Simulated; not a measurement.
# Ge3Si at 3 levels of theory: results, times and hardware

The system is a crystal of composition Ge3Si. A run at the HSE06 level (16 atoms, 2×2×2 k mesh) finished in 61 s, on 4 threads of an AMD EPYC 9R45 (Zen 5).

Cell: 16 atoms, space group Cm, edges of 7.929, 7.928 and 7.928 Å, angles of 60°, 22.03 Å³ per atom. Single points with bands on a path, computed with an electronic-structure code. Settings: no spin polarisation. Each run used 4 threads of an AMD EPYC 9R45 (Zen 5).

| Method | Basis | k mesh | Gap (eV) | Pressure (GPa) | Largest force (eV/Å) | Wall time | Notes |
| --- | --- | --- | --- | --- | --- | --- | --- |
| PBEsol | PAW, 420 eV | 2×2×2 | 0.16 | 0.1 | 0.047 | 2.8 s | also forces and stress |
| r²SCAN | PAW, 500 eV | 6×6×6 | 0.50 | 0.1 | 0.025 | 61 s | also forces and stress |
| HSE06 | PAW, 420 eV | 2×2×2 | 0.91 | – | – | 61 s |  |

No ratio to PBEsol is drawn for r²SCAN or HSE06, since the runs differ in settings. From PBEsol to HSE06 the gap goes from 0.16 to 0.91 eV.

Starting cell: 16 atoms, space group Cm, edges of 7.896, 7.893 and 6.517 Å, angles of 90°, 90° and 120°, 21.99 Å³ per atom. Relaxation of cell and atoms, computed with an electronic-structure code. Settings: plane waves to 500 eV with PAW; a 5×5×6 k mesh; no spin polarisation. r²SCAN took 2.3 min on 8 threads of an Intel Xeon Platinum 8488C (Sapphire Rapids). Result: relaxed volume 22.04 Å³/atom, gap 0.36 eV.

The HSE06 run was launched with `dft run input.yaml --threads 4 --pin off --max-ram 10240MiB --backend cpu --events-out ev --progress --plain --runs-dir out`.

Times are wall-clock times, each measured once on a host shared with other jobs, which makes it rough. The times of the program are those of a development build of December 2026. Gaps are read on the k mesh, which can miss the band edges. Results belong to these settings; their convergence is not shown here.
